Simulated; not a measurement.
C4H9LiN2 at 2 levels of theory: results, times and hardware

C4H9LiN2 has 16 atoms, and is taken here as neutral and with spin multiplicity 1. A run at the r²SCAN-D4/def2-SVP level (138 basis functions) finished in 3.9 s, on 2 threads of an Arm Neoverse V2.

Neighbour distances include: N–N 1.53 Å, C–N 1.26 to 1.45 Å, C–C 1.45 Å, Li–N 1.98 to 2.06 Å. Single points, run with an electronic-structure code. Hardware for each run: 2 threads of an Arm Neoverse V2.

Method     Basis                     Energy (hartree)  HOMO–LUMO gap (eV)  Wall time  Notes
r²SCAN-D4  def2-SVP (138 functions)  −274.36711        0.22                3.9 s      no search from other starts
HF         STO-3G (44 functions)     −269.54894        –                   0.26 s

No ratio is drawn from the two times, since the runs differ in settings.

The r²SCAN-D4/def2-SVP run was launched with:
    dft run input.yaml --threads 2 --pin off --max-ram 6090MiB --events-out events.jsonl --progress --plain --runs-dir runs

Each time is the wall time of a single run on a host shared with other jobs, which makes it rough. The times of the program are those of a development build of December 2026. Unless noted, its times include a search for a lower state from other starts. The results hold for the settings shown, and need not be converged.
